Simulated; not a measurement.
# KPNH at 2 levels of theory: results, times and hardware

KPNH (SMILES [NH+]1=[P][K-]1) has 4 atoms, and is taken here as neutral and with spin multiplicity 3, which need not be its ground state. A run at the CCSD(T)/def2-TZVPP level (120 basis functions) finished in 29 s, on 2 threads of an Intel Xeon at 2.7 GHz. Every run below took under a minute.

Neighbour distances: K–P 3.03 Å, K–N 2.52 Å, P–N 1.65 Å, N–H 1.02 Å. Single point, run with an electronic-structure code. Settings: def2-TZVPP (120 functions); unrestricted. CCSD(T) (11 frozen orbitals) took 29 s on 2 threads of an Intel Xeon at 2.7 GHz. Result: energy −995.48648 hartree, correlation energy −0.54043 hartree.

Another geometry was used too. Neighbour distances: K–P 3.01 Å, K–N 3.29 Å, P–N 1.57 Å, N–H 1.02 Å. Single point, computed with an electronic-structure code. Settings: def2-SVP (61 functions); unrestricted; no search from other starts. r²SCAN-D4 took 2.4 s on 2 threads of an Intel Xeon at 2.7 GHz. Result: energy −996.26025 hartree.

The CCSD(T)/def2-TZVPP run was launched with `dft run input.yaml --threads 2 --pin off --max-ram 4350MiB --events-out events.jsonl --progress --plain --runs-dir runs`.

Each time is the wall time of a single run on a shared host, where other jobs can slow it. The times of the program are those of a development build of December 2026. Unless noted, its times include a search for a lower state from other starts. The results hold for the settings shown, and need not be converged.
